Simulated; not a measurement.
How long does PBE0 take for Ga6Al?

Ga6Al has 7 atoms, and is taken here as neutral and with spin multiplicity 2. A run at the PBE0-D4/def2-TZVP level (325 basis functions) took 1.7 min, on 4 threads of an Intel Xeon Platinum 8259CL (Cascade Lake), building on an earlier run.

Neighbour distances: Ga–Ga 2.60 to 2.81 Å, Ga–Al 2.58 to 2.77 Å. Single points, run with an electronic-structure code. Settings: def2-TZVP (325 functions); unrestricted; no search from other starts; started from an earlier run. Each one ran with 4 threads of an Intel Xeon Platinum 8259CL (Cascade Lake).

Method     Energy (hartree)  Dipole (D)  Wall time  Notes
PBE-D4     −11789.82440      0.56        29 s       also forces
r²SCAN-D4  −11791.56714      –           82 s
PBE0-D4    −11790.03756      –           1.7 min

No ratio to PBE-D4 is drawn for r²SCAN-D4 or PBE0-D4, since the runs differ in settings.

The PBE0-D4 run was launched with:
    dft run in.yaml --threads 4 --pin off --events-out ev --progress --plain --max-ram 6963MiB

Each time is the wall time of a single run on a shared host, where other jobs can slow it. The times of the program are those of a development build of December 2026. Results belong to these settings; their convergence is not shown here.
